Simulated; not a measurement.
# CH2BClF at 10 levels of theory: results, times and hardware

CH2BClF has 6 atoms, and is taken here as neutral and with spin multiplicity 2. A run at the CCSD(T)/def2-SVP level (70 basis functions) needed 9.3 s, on 1 thread of an Arm Neoverse V1. Every run below took under a minute.

Neighbour distances: C–Cl 1.80 Å, B–F 1.31 Å, B–C 1.57 Å, C–H 1.10 Å. Single points, computed with an electronic-structure code. Settings: def2-SVP (70 functions); unrestricted. Each run used 1 thread of an Arm Neoverse V1.

| Method | Energy (hartree) | Correlation energy (hartree) | Wall time | Notes |
| --- | --- | --- | --- | --- |
| PBE | −623.52806 | – | 2.2 s |  |
| SVWN5 | −621.13873 | – | 1.1 s |  |
| r²SCAN | −623.79540 | – | 4.8 s |  |
| HF | −622.37238 | – | 0.70 s |  |
| B3LYP | −623.92284 | – | 2.8 s |  |
| PBE0-D4 | −623.58117 | – | 3.3 s |  |
| ωB97M-V | −623.82351 | – | 14 s |  |
| B2PLYP | −623.60861 | – | 3.6 s | 8 frozen orbitals |
| MP2 | −622.88640 | −0.51402 | 0.82 s | 8 frozen orbitals |
| CCSD(T) | −622.93251 | −0.56013 | 9.3 s | 8 frozen orbitals |

No ratio to PBE is drawn for the higher levels, because of different settings or searches for a lower state. MP2 gives 92 % of the correlation energy of CCSD(T).

The CCSD(T) run was launched with `dft run run.yaml --threads 1 --pin off --max-ram 3480MiB --events-out events.jsonl --progress --plain --runs-dir runs`.

Times are wall-clock times, each measured once on a shared host, where other jobs can slow it. The times of the program are those of a development build of December 2026. Unless noted, its times include a search for a lower state from other starts. Results belong to these settings; their convergence is not shown here.
